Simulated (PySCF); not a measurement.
# What OLYP and PBE0 cost for C2H8N2OSi

C2H8N2OSi (SMILES C=N[SiH](N)OC) has 14 atoms, and is taken here as neutral and with spin multiplicity 1. An NMR calculation at the PBE0/pcSseg-1 level (149 basis functions) needed 13 s in PySCF, on 1 thread of an Arm Neoverse V1.

Neighbour distances include: Si–O 1.62 Å, Si–N 1.72 to 1.74 Å, C–O 1.39 Å, C–N 1.25 Å. NMR calculation, computed with PySCF 2.14.0 (with in-house routines). Settings: pcSseg-1 (149 functions); density fitting. PBE0 took 13 s on 1 thread of an Arm Neoverse V1. Result: mean C shielding 75.3 ppm, mean H shielding 27.37 ppm, HOMO–LUMO gap 5.94 eV.

Another geometry was used too. Neighbour distances include: Si–O 1.60 Å, Si–N 1.71 to 1.73 Å, C–O 1.40 Å, C–N 1.25 Å. NMR calculation, computed with PySCF 2.14.0 (with in-house routines). Settings: pcSseg-1 (149 functions); density fitting; continuum solvent, water. OLYP took 7.6 s on 1 thread of an Arm Neoverse V1. Result: mean C shielding 73.1 ppm, mean H shielding 26.70 ppm, HOMO–LUMO gap 3.08 eV.

Each time is the wall time of a single run on a shared host, where other jobs can slow it. The results hold for the settings shown, and need not be converged.
